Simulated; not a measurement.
# How long does HSE06 take for W16C6H6S32?

The system is a slab of composition W16C6H6S32. A run at the HSE06-D3(BJ) level (60 atoms, 1×1×1 k mesh) needed 2.3 min, on 8 threads of an Arm Neoverse V2. Every run below took under five minutes.

Cell: 60 atoms, edges of 12.612, 12.612 and 18.640 Å, angles of 90°, 90° and 120°. Single points, computed with an electronic-structure code. Settings: a 1×1×1 k mesh; no spin polarisation. Hardware for each run: 8 threads of an Arm Neoverse V2.
- LDA (plane waves to 420 eV with PAW; also forces): 9.8 s; gap 2.38 eV, largest force 0.641 eV/Å
- PBE (plane waves to 420 eV with PAW; also forces): 11 s; gap 2.40 eV, largest force 0.109 eV/Å
- r²SCAN (plane waves to 500 eV with PAW; also forces): 53 s; gap 2.56 eV, largest force 0.263 eV/Å
- HSE06-D3(BJ) (plane waves to 420 eV with PAW): 2.3 min; gap 3.04 eV

No ratio to PBE is drawn for r²SCAN or HSE06-D3(BJ), since the runs differ in settings. From PBE to HSE06-D3(BJ) the gap goes from 2.40 to 3.04 eV.

The HSE06-D3(BJ) run was launched with `dft run input.yaml --threads 8 --pin off --max-ram 15360MiB --backend cpu --events-out ev --progress --plain --runs-dir out`.

Times are wall-clock times, each measured once on a host shared with other jobs, which makes it rough. The program was a development build of December 2026, and later builds may differ in speed. Gaps lie between the cell's highest filled and lowest empty level on the k mesh. The results hold for the settings shown, and need not be converged.
